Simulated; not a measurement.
# What HF and r²SCAN cost for C6H4BF

C6H4BF (SMILES C#CB1C=CC=C1F) has 12 atoms, and is taken here as neutral and with spin multiplicity 1. A run at the r²SCAN-D4/def2-SVP level (132 basis functions) needed 9.4 s, on 2 threads of an Intel Xeon at 2.5 GHz (Skylake/Cascade Lake).

Neighbour distances: C–F 1.35 Å, C–C 1.21 to 1.48 Å, B–C 1.49 to 1.59 Å, C–H 1.05 to 1.08 Å. Single points, computed with an electronic-structure code. Hardware for each run: 2 threads of an Intel Xeon at 2.5 GHz (Skylake/Cascade Lake).

| Method | Basis | Energy (hartree) | HOMO–LUMO gap (eV) | Wall time | Notes |
| --- | --- | --- | --- | --- | --- |
| r²SCAN-D4 | def2-SVP (132 functions) | −355.15143 | 1.53 | 9.4 s | no search from other starts |
| HF | STO-3G (44 functions) | −349.02697 | – | 1.5 s |  |

No ratio is drawn from the two times, since the runs differ in settings.

The r²SCAN-D4/def2-SVP run was launched with `dft run input.yaml --threads 2 --pin off --max-ram 5220MiB --events-out events.jsonl --progress --plain --runs-dir runs`.

Each time is the wall time of a single run on a shared host, where other jobs can slow it. The program was a development build of December 2026, and later builds may differ in speed. Unless noted, its times include a search for a lower state from other starts. The results hold for the settings shown, and need not be converged.
